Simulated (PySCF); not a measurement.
# Timings for C5H6NO: PW91, PBE0 and more

C5H6NO (SMILES CC1(C#N)CC1[O-]) has 13 atoms, and is taken here with a charge of −1 and with spin multiplicity 1. An NMR calculation at the PBE0/pcSseg-1 level (149 basis functions) took 27 s in PySCF, on 1 thread of an Intel Xeon Platinum 8259CL (Cascade Lake).

Neighbour distances: C–O 1.26 Å, C–N 1.16 Å, C–C 1.39 to 1.67 Å, C–H 1.08 to 1.12 Å. NMR calculations, run with PySCF 2.14.0 (with in-house routines). Settings: density fitting. Hardware for each run: 1 thread of an Intel Xeon Platinum 8259CL (Cascade Lake).

| Method | Basis | Mean C shielding (ppm) | Mean H shielding (ppm) | HOMO–LUMO gap (eV) | Wall time | Notes |
| --- | --- | --- | --- | --- | --- | --- |
| PW91 | def2-SVP (128 functions) | 135.4 | 30.16 | 3.51 | 35 s |  |
| PBE0 | pcSseg-1 (149 functions) | 126.9 | 30.16 | 5.54 | 27 s | also field gradients |
| ωB97X | 3-21G (75 functions) | 158.2 | 31.67 | 10.24 | 14 s |  |

No ratio to PW91/def2-SVP is drawn for PBE0/pcSseg-1 or ωB97X/3-21G, since the runs differ in settings.

Each time is the wall time of a single run on a host shared with other jobs, which makes it rough. Results belong to these settings; their convergence is not shown here.
